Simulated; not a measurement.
# Sn3Si2 at 2 levels of theory: results, times and hardware

Sn3Si2 has 5 atoms, and is taken here as neutral and with spin multiplicity 3, which need not be its ground state. A geometry optimisation at the PBE0-D4/def2-SVP level (114 basis functions) needed 34 s, on 4 threads of an Arm Neoverse V2. Every run below took under a minute.

Neighbour distances at the start: Sn–Sn 2.84 Å, Sn–Si 2.57 to 2.62 Å, Si–Si 2.30 Å. Geometry optimisation, computed with an electronic-structure code. Settings: def2-SVP (114 functions); unrestricted; no search from other starts; core potential. PBE0-D4 took 34 s on 4 threads of an Arm Neoverse V2. Result: energy −1221.55529 hartree, dipole 1.25 D.

The geometry is the same as at the start above. Single point with forces, computed with an electronic-structure code. Settings: def2-mTZVP (152 functions); unrestricted; core potential. B3LYP5 took 50 s on 4 threads of an Arm Neoverse V2. Result: energy −1221.79439 hartree, dipole 0.42 D.

The PBE0-D4/def2-SVP run was launched with `dft run in.yaml --threads 4 --pin off --events-out ev --progress --plain --max-ram 4787MiB`.

Times are wall-clock times, each measured once on a host shared with other jobs, which makes it rough. The times of the program are those of a development build of December 2026. Unless noted, its times include a search for a lower state from other starts. Results belong to these settings; their convergence is not shown here.
